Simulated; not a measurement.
# Timings for Al16N15HO: r²SCAN and HSE06

The system is a supercell of composition Al16N15HO. A run at the HSE06 level (33 atoms, 1×1×1 shifted k mesh) finished in 7.2 s, on one NVIDIA H100 GPU and 4 threads of an AMD EPYC 7R13 (Zen 3). Every run below took under ten seconds.

Cell: 33 atoms, edges of 6.228, 6.228 and 9.967 Å, angles of 90°, 90° and 120°, 10.14 Å³ per atom. Single points with forces, populations and analysis of states, computed with an electronic-structure code. Settings: a 1×1×1 shifted k mesh; no spin polarisation; symmetry off.
- r²SCAN (plane waves to 500 eV with PAW): 8.0 s on 4 threads of an AMD EPYC 7R13 (Zen 3); gap 4.71 eV, largest force 0.200 eV/Å
- HSE06 (plane waves to 420 eV with PAW): 7.2 s on one NVIDIA H100 GPU and 4 threads of an AMD EPYC 7R13 (Zen 3); gap 5.40 eV, largest force 0.122 eV/Å

No cost ratio is given, since the runs differ in hardware and settings.

The HSE06 run was launched with `dft run in.yaml --threads 4 --pin off --max-ram 42750MiB --runs-dir r --events-out ev --progress --plain --backend cuda --devices 0, --max-vram 37GiB`.

Times are wall-clock times, each measured once on a host shared with other jobs, which makes it rough. Other jobs may have used the GPU too. The times of the program are those of a development build of December 2026. Gaps lie between the cell's highest filled and lowest empty level on the k mesh. The 1×1×1 mesh is coarse, and a denser one would cost more. Results belong to these settings; their convergence is not shown here.
